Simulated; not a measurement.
# What PBE and PBE0 cost for C16H8

C16H8 (SMILES c1cc2c1cc1ccc3cc4ccc2c1c34) has 24 atoms, and is taken here as neutral and with spin multiplicity 3, which need not be its ground state. A run at the PBE0-D4/def2-SVP level (264 basis functions) needed 36 s, on 6 threads of an Intel Xeon at 2.5 GHz.

Neighbour distances: C–C 1.33 to 1.54 Å, C–H 1.09 to 1.10 Å. Single points, run with an electronic-structure code. Settings: def2-SVP (264 functions); unrestricted; no search from other starts. Hardware for each run: 6 threads of an Intel Xeon at 2.5 GHz.

| Method | Energy (hartree) | Wall time | Notes |
| --- | --- | --- | --- |
| PBE-D4 | −613.13209 | 14 s | started from an earlier run |
| PBE0-D4 | −613.17071 | 36 s |  |

No cost ratio is given, since the runs differ in settings.

The PBE0-D4 run was launched with `dft run in.yaml --threads 6 --pin off --events-out ev --progress --plain --max-ram 7833MiB`.

Each time is the wall time of a single run on a shared host, where other jobs can slow it. The times of the program are those of a development build of December 2026. The results hold for the settings shown, and need not be converged.
